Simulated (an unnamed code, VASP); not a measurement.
# What r²SCAN cost for Tl2GeSe4

The system is a crystal of composition Tl2GeSe4. A relaxation of cell and atoms at the r²SCAN+rVV10 level (7 atoms, 6×6×6 k mesh) needed 2.2 min in the unnamed code, on 4 threads of an AMD EPYC 7R43 (Zen 3).

Starting cell: 7 atoms, space group I4/mmm, edges of 8.063 Å, angles of 143.1°, 143.1° and 53.1°, 26.81 Å³ per atom. Relaxation of cell and atoms, run with the unnamed code. Settings: plane waves to 500 eV with PAW; a 6×6×6 k mesh; no spin polarisation. r²SCAN+rVV10 took 2.2 min on 4 threads of an AMD EPYC 7R43 (Zen 3). Result: relaxed volume 27.23 Å³/atom, no gap.

The cell is the same as at the start above. Single point with forces and stress, run with VASP 6.6.1. Settings: plane waves to 500 eV with PAW (Ge_d, Se, Tl_d); a 6×6×6 k mesh; no spin polarisation; PBEsol. Result: no gap, pressure 0.0 GPa.

The r²SCAN+rVV10 run was launched with `dft run input.yaml --threads 4 --pin off --max-ram 4608MiB --backend cpu --events-out ev --progress --plain --runs-dir out`.

Times are wall-clock times, each measured once on a shared host, where other jobs can slow it. The times of the unnamed code are those of a development build of December 2026. The results hold for the settings shown, and need not be converged.
